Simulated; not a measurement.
# C10H18O3Si: results and run times by method

C10H18O3Si has 32 atoms, and is taken here with a charge of −1 and with spin multiplicity 2. A run at the PBE0-D4/def2-SVP level (290 basis functions) finished in 36 s, on 6 threads of an Intel Xeon at 2.7 GHz. Every run below took under a minute.

Neighbour distances include: Si–O 1.68 Å, Si–C 1.88 Å, C–C 1.54 to 1.55 Å, O–H 0.97 Å. Single points, computed with an electronic-structure code. Settings: def2-SVP (290 functions); unrestricted; no search from other starts. Each run used 6 threads of an Intel Xeon at 2.7 GHz.

| Method | Energy (hartree) | Wall time | Notes |
| --- | --- | --- | --- |
| PBE-D4 | −905.75934 | 9.0 s | started from an earlier run |
| PBE0-D4 | −905.84544 | 36 s |  |

No cost ratio is given, since the runs differ in settings. The highest filled level lies above zero in at least one run, where the extra charge is then held only by the finite basis.

The PBE0-D4 run was launched with `dft run in.yaml --threads 6 --pin off --events-out ev --progress --plain --max-ram 7833MiB`.

Times are wall-clock times, each measured once on a shared host, where other jobs can slow it. The program was a development build of December 2026, and later builds may differ in speed. The results hold for the settings shown, and need not be converged.
